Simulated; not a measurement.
# Timings for ScSi17N23: r²SCAN and HSE06

The system is a supercell of composition ScSi17N23 with a charge of +1 per cell. A run at the HSE06 level (41 atoms, 1×1×1 shifted k mesh) needed 19 s, on one NVIDIA GB300 GPU and 8 threads of an Arm Neoverse V2.

Cell: 41 atoms, edges of 7.625, 7.625 and 8.731 Å, angles of 90°, 90° and 120°, 10.72 Å³ per atom. Single points with forces, populations and analysis of states, run with an electronic-structure code. Settings: a 1×1×1 shifted k mesh; spin-polarised; symmetry off. Hardware for each run: one NVIDIA GB300 GPU and 8 threads of an Arm Neoverse V2.

| Method | Basis | Gap (eV) | Largest force (eV/Å) | Net moment (μB) | Wall time |
| --- | --- | --- | --- | --- | --- |
| r²SCAN | PAW, 500 eV | 1.97 | 0.388 | 1.00 | 7.8 s |
| HSE06 | PAW, 420 eV | 2.54 | 0.515 | 1.00 | 19 s |

No cost ratio is given, since the runs differ in settings.

Times are wall-clock times, each measured once on a host shared with other jobs, which makes it rough. Other jobs may have used the GPU too. The times of the program are those of a development build of December 2026. With spin, its times can include a search for a lower state. Gaps lie between the cell's highest filled and lowest empty level on the k mesh. The 1×1×1 mesh is coarse, and a denser one would cost more. The results hold for the settings shown, and need not be converged.
